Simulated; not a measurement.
# Timings for GeSiH4ClF: r²SCANh and PBE-QIDH

GeSiH4ClF (SMILES F[SiH](Cl)[GeH3]) has 8 atoms, and is taken here as neutral and with spin multiplicity 3, which need not be its ground state. A run at the PBE-QIDH/cc-pVTZ level (197 basis functions) took 30 s, on 4 threads of an Arm Neoverse V2.

Neighbour distances include: Ge–Si 2.38 Å, Si–Cl 2.05 Å, Si–F 1.60 Å, Ge–H 1.53 to 1.54 Å. Single points with forces, computed with an electronic-structure code. Settings: unrestricted. Each one ran with 4 threads of an Arm Neoverse V2.

| Method | Basis | Energy (hartree) | Dipole (D) | Wall time | Notes |
| --- | --- | --- | --- | --- | --- |
| r²SCANh-D4 | def2-SVPD (144 functions) | −2928.15695 | 1.98 | 18 s |  |
| PBE-QIDH | cc-pVTZ (197 functions) | −2927.78017 | – | 30 s | 20 frozen orbitals |

No ratio is drawn from the two times, since the runs differ in settings.

The PBE-QIDH/cc-pVTZ run was launched with `dft run in.yaml --threads 4 --pin off --events-out ev --progress --plain --max-ram 10444MiB`.

Times are wall-clock times, each measured once on a host shared with other jobs, which makes it rough. The program was a development build of December 2026, and later builds may differ in speed. Unless noted, its times include a search for a lower state from other starts. Results belong to these settings; their convergence is not shown here.
